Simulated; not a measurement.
# Timings for Zn3InGaO6: PBE and r²SCAN

The system is a crystal of composition Zn3InGaO6. A relaxation of cell and atoms at the r²SCAN level (11 atoms, 12×12×12 k mesh) needed 15 min, on 2 threads of a virtual AMD Turin (Zen 5).

Starting cell: 11 atoms, space group R3m, edges of 14.173 Å, angles of 13.5°, 12.31 Å³ per atom. Relaxations of cell and atoms, run with an electronic-structure code. Settings: no spin polarisation.

| Method | Basis | k mesh | Relaxed volume (Å³/atom) | Gap (eV) | Wall time | Hardware | Notes |
| --- | --- | --- | --- | --- | --- | --- | --- |
| PBE | PAW (an earlier set), 420 eV | 9×9×9 | 12.24 | 0.98 | 3.1 min | 4 threads, Arm Neoverse V2 | also fields on a grid |
| r²SCAN | PAW, 500 eV | 12×12×12 | 11.74 | 1.56 | 15 min | 2 threads, virtual AMD Turin (Zen 5) |  |

No ratio is drawn from the two times, since the runs differ in hardware and settings.

The r²SCAN run was launched with `dft run input.yaml --threads 2 --pin off --max-ram 5120MiB --backend cpu --events-out ev --progress --plain --runs-dir out`.

Times are wall-clock times, each measured once on a host shared with other jobs, which makes it rough. The program was a development build of December 2026, and later builds may differ in speed. Gaps are read on the k mesh, which can miss the band edges. The results hold for the settings shown, and need not be converged.
